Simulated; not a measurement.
# C5H3: results and run times by method

C5H3 (SMILES C#CC1=[C-]C1) has 8 atoms, and is taken here with a charge of −1 and with spin multiplicity 1. A run at the r²SCAN-D4/def2-SVPD level (124 basis functions) took 1.6 s, on 2 threads of an Arm Neoverse V2. Every run below took under ten seconds.

Neighbour distances: C–C 1.21 to 1.56 Å, C–H 1.05 to 1.10 Å. Single points, computed with an electronic-structure code. Each one ran with 2 threads of an Arm Neoverse V2.

| Method | Basis | Energy (hartree) | Wall time | Notes |
| --- | --- | --- | --- | --- |
| r²SCAN-D4 | def2-SVPD (124 functions) | −191.90710 | 1.6 s | no search from other starts |
| HF | STO-3G (28 functions) | −188.37659 | 0.08 s |  |

No cost ratio is given, since the runs differ in settings.

The r²SCAN-D4/def2-SVPD run was launched with `dft run input.yaml --threads 2 --pin off --max-ram 4350MiB --events-out events.jsonl --progress --plain --runs-dir runs`.

Each time is the wall time of a single run on a shared host, where other jobs can slow it. The times of the program are those of a development build of December 2026. Unless noted, its times include a search for a lower state from other starts. The results hold for the settings shown, and need not be converged.
